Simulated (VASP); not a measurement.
# How long does PBE0 take for CoGa16N16?

The system is a supercell of composition CoGa16N16. A run at the PBE0 level (33 atoms, 1×1×1 k mesh) finished in 13 min in VASP, with 4 MPI ranks on an AMD EPYC 7R13 (Zen 3).

Cell: 33 atoms, edges of 6.437, 6.437 and 10.487 Å, angles of 90°, 90° and 120°, 11.40 Å³ per atom. Single points with forces, stress and populations, computed with VASP 6.6.1. Settings: plane waves to 520 eV with PAW (Co, Ga_d, N); a 1×1×1 k mesh; spin-polarised; total moment held.

| Method | Pressure (GPa) | Largest force (eV/Å) | Net moment (μB) | Wall time | Hardware | Notes |
| --- | --- | --- | --- | --- | --- | --- |
| PBE | 8.8 | 0.060 | 1.00 | 10 min | 1 MPI rank, Intel Xeon |  |
| PBE0 | 1.8 | 0.400 | 1.00 | 13 min | 4 MPI ranks, AMD EPYC 7R13 (Zen 3) | PRECFOCK = Fast |

No ratio is drawn from the two times, since the runs differ in hardware and settings. The time of PBE0 includes a first step with PBE, which took 3.5 min.

Each step of the PBE0 run was launched with `mpirun -np 4 vasp_gam > vasp.out`.

Each time is the wall time of a single run on a shared host, where other jobs can slow it. The 1×1×1 mesh is coarse, and a denser one would cost more. Results belong to these settings; their convergence is not shown here.
